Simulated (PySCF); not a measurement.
# How long does B3LYP take for C6H16O3Si?

C6H16O3Si (SMILES CCO[SiH](OCC)OCC) has 26 atoms, and is taken here as neutral and with spin multiplicity 1. An NMR calculation at the B3LYP/pcSseg-1 level (257 basis functions) took 19 s in PySCF, on 2 threads of an AMD EPYC 9R45 (Zen 5). Every run below took under a minute.

Neighbour distances include: Si–O 1.65 Å, C–O 1.41 Å, C–C 1.51 Å, Si–H 1.49 Å. NMR calculations, run with PySCF 2.14.0 (with in-house routines). Settings: pcSseg-1 (257 functions); density fitting. Each run used 2 threads of an AMD EPYC 9R45 (Zen 5).

| Method | Mean C shielding (ppm) | Mean H shielding (ppm) | HOMO–LUMO gap (eV) | Wall time | Notes |
| --- | --- | --- | --- | --- | --- |
| B3LYP | 138.8 | 28.97 | 9.12 | 19 s |  |
| PBE0 | 145.0 | 28.88 | 9.67 | 24 s | also field gradients and fields on a grid |

No cost ratio is given, since the runs differ in settings.

Each time is the wall time of a single run on a shared host, where other jobs can slow it. The results hold for the settings shown, and need not be converged.
